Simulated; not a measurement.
AlGePHF at 3 levels of theory: results, times and hardware

AlGePHF has 5 atoms, and is taken here as neutral and with spin multiplicity 1. A run at the CCSD(T)/def2-TZVP level (159 basis functions) needed 31 s, on 2 threads of an Intel Xeon Platinum 8259CL (Cascade Lake). Every run below took under a minute.

Neighbour distances include: Ge–P 2.19 Å, Al–Ge 2.97 Å, Al–P 2.30 Å, Al–F 1.71 Å. Single points, computed with an electronic-structure code. Hardware for each run: 2 threads of an Intel Xeon Platinum 8259CL (Cascade Lake).

Method   Basis                       Energy (hartree)  Correlation energy (hartree)  HOMO–LUMO gap (eV)  Dipole (D)  Wall time  Notes
PBE0     def2-TZVPD (189 functions)  −2760.78026       –                             4.41                0.64        8.4 s      also forces
CCSD(T)  def2-TZVP (159 functions)   −2758.93063       −0.73947                      –                   –           31 s       20 frozen orbitals

No cost ratio is given, since the runs differ in settings.

Another geometry was used too. Neighbour distances include: Ge–P 2.16 Å, Al–Ge 2.77 Å, Al–P 2.30 Å, Al–F 1.66 Å. Single point, run with an electronic-structure code. Settings: def2-SVP (87 functions); no search from other starts. r²SCAN-D4 took 1.4 s on 2 threads of an Intel Xeon Platinum 8259CL (Cascade Lake). Result: energy −2760.68294 hartree, HOMO–LUMO gap 2.19 eV.

The CCSD(T)/def2-TZVP run was launched with:
    dft run input.yaml --threads 2 --pin off --max-ram 4350MiB --events-out events.jsonl --progress --plain --runs-dir runs

Each time is the wall time of a single run on a shared host, where other jobs can slow it. The times of the program are those of a development build of December 2026. Unless noted, its times include a search for a lower state from other starts. The results hold for the settings shown, and need not be converged.
